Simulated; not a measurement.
# How long does B3LYP take for Be9O9?

Be9O9 has 18 atoms, and is taken here with a charge of −1 and with spin multiplicity 2. A run at the B3LYP-D4/def2-TZVP level (450 basis functions) took 5.5 s, on one NVIDIA H100 GPU and 2 threads of an AMD EPYC 7R13 (Zen 3), building on an earlier run. Every run below took under ten seconds.

Neighbour distances: Be–O 1.55 to 1.64 Å, Be–Be 2.09 Å. Single points, computed with an electronic-structure code. Settings: def2-TZVP (450 functions); unrestricted; no search from other starts; density fitting. Each one ran with one NVIDIA H100 GPU and 2 threads of an AMD EPYC 7R13 (Zen 3).

| Method | Energy (hartree) | Wall time | Notes |
| --- | --- | --- | --- |
| PBE-D4 | −810.39511 | 4.5 s | started from an earlier run |
| B3LYP-D4 | −811.46038 | 5.5 s | started from an earlier run |
| PBE0-D4 | −810.41770 | 6.0 s |  |

No ratio to PBE-D4 is drawn for B3LYP-D4 or PBE0-D4, because of different settings or a start from an earlier run. The highest filled level lies above zero in at least one run, where the extra charge is then held only by the finite basis.

The B3LYP-D4 run was launched with `dft run in.yaml --threads 2 --pin off --events-out ev --progress --plain --max-ram 22528MiB --backend cuda --devices 0, --max-vram 18GiB`.

Times are wall-clock times, each measured once on a shared host, where other jobs can slow it. Other jobs may have used the GPU too. The times of the program are those of a development build of December 2026. Results belong to these settings; their convergence is not shown here.
